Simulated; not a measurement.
# Timings for ZrZn15O16: PBE, HSE06 and more

The system is a supercell of composition ZrZn15O16 with a charge of +2 per cell. A run at the HSE06 level (32 atoms, 1×1×1 shifted k mesh) finished in 65 s, on 8 threads of an Intel Xeon at 2.5 GHz (Skylake/Cascade Lake), building on an earlier run. Every run below took under five minutes.

Cell: 32 atoms, edges of 6.560, 6.560 and 10.588 Å, angles of 90°, 90° and 120°, 12.33 Å³ per atom. Single points with forces, computed with an electronic-structure code. Settings: a 1×1×1 shifted k mesh; no spin polarisation. Each one ran with 8 threads of an Intel Xeon at 2.5 GHz (Skylake/Cascade Lake).
- PBE (plane waves to 550 eV with PAW (an earlier set)): 8.1 s; gap 3.21 eV, largest force 0.012 eV/Å
- r²SCAN (plane waves to 500 eV with PAW (an earlier set)): 12 s; gap 3.63 eV, largest force 0.082 eV/Å
- HSE06 (plane waves to 420 eV with PAW (an earlier set); started from an earlier run; also populations and analysis of states): 65 s; gap 5.02 eV, largest force 0.375 eV/Å

No ratio to PBE is drawn for r²SCAN or HSE06, since the runs differ in settings. At one k point in this cell, the results of HSE06 may be off.

The HSE06 run was launched with `dft run input.yaml --threads 8 --pin off --max-ram 19783MiB --backend cpu --events-out ev --progress --plain --runs-dir out`.

Each time is the wall time of a single run on a shared host, where other jobs can slow it. The times of the program are those of a development build of December 2026. Gaps lie between the cell's highest filled and lowest empty level on the k mesh. The 1×1×1 mesh is coarse, and a denser one would cost more. The results hold for the settings shown, and need not be converged.
